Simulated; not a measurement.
Timings for BaSe2: PBE, CCSD(T) and more

BaSe2 has 3 atoms, and is taken here with a charge of −1 and with spin multiplicity 2. A run at the CCSD(T)/def2-SVPD level (115 basis functions) took 34 s, on 4 threads of an Arm Neoverse N1, building on an earlier run.

Neighbour distances: Ba–Se 2.85 Å. Single points, run with an electronic-structure code. Settings: unrestricted; no search from other starts; core potential; started from an earlier run. Each run used 4 threads of an Arm Neoverse N1.

Method     Basis                       Energy (hartree)  Correlation energy (hartree)  Wall time  Notes
PBE-D4     def2-TZVPD (154 functions)  −4828.05034       –                             6.5 s
revPBE-D4  def2-TZVPD (154 functions)  −4828.40009       –                             6.5 s
r²SCAN-D4  def2-TZVPD (154 functions)  −4828.73803       –                             11 s
HF         def2-TZVPD (154 functions)  −4824.93071       –                             7.5 s
BHLYP-D4   def2-TZVPD (154 functions)  −4828.63966       –                             20 s
PBE0-D4    def2-TZVPD (154 functions)  −4828.17560       –                             9.5 s
MP2        def2-TZVPD (154 functions)  −4825.62348       −0.69277                      7.0 s      18 frozen orbitals
RPA@PBE    def2-TZVPD (154 functions)  −4825.96236       −1.08211                      8.5 s      18 frozen orbitals
CCSD(T)    def2-SVPD (115 functions)   −4824.94981       −0.63258                      34 s       18 frozen orbitals

No ratio to PBE-D4/def2-TZVPD is drawn for the higher levels, because of different settings or a start from an earlier run.

The CCSD(T)/def2-SVPD run was launched with:
    dft run in.yaml --threads 4 --pin off --events-out ev --progress --plain --max-ram 3916MiB

Each time is the wall time of a single run on a shared host, where other jobs can slow it. The times of the program are those of a development build of December 2026. The results hold for the settings shown, and need not be converged.
